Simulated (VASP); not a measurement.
# The cost of calculations on PrNi2P2

The system is a crystal of composition PrNi2P2. A run at the r²SCAN level (5 atoms, 6×6×6 k mesh) finished in 44 min in VASP, with 1 MPI rank on an AMD EPYC (Zen 5).

Cell: 5 atoms, space group I4/mmm, edges of 5.524 Å, angles of 138°, 138° and 61°, 14.96 Å³ per atom. Single point with forces and stress, run with VASP 6.6.1. Settings: plane waves to 600 eV with PAW (Ni, P, Pr); a 6×6×6 k mesh; no spin polarisation. PBE+U (U = 2.54 eV on Ni) took 97 s with 1 MPI rank on an Intel Xeon 6975P-C (Granite Rapids). Result: no gap, pressure −5.5 GPa, largest force 0.236 eV/Å.

Another cell: 5 atoms, space group I4/mmm, edges of 5.510 Å, angles of 138°, 138° and 61°, 14.84 Å³ per atom. Single point with forces and stress, computed with VASP 6.6.1. Settings: plane waves to 800 eV with PAW (Ni, P, Pr); a 6×6×6 k mesh; no spin polarisation. r²SCAN took 44 min with 1 MPI rank on an AMD EPYC (Zen 5). Result: no gap, pressure −5.4 GPa, largest force 0.269 eV/Å.

The time of r²SCAN includes a first step with PBE, which took 7.2 min.

Each step of the r²SCAN run was launched with `mpirun -np 1 vasp_std > vasp.out`.

Times are wall-clock times, each measured once on a host shared with other jobs, which makes it rough. The results hold for the settings shown, and need not be converged.
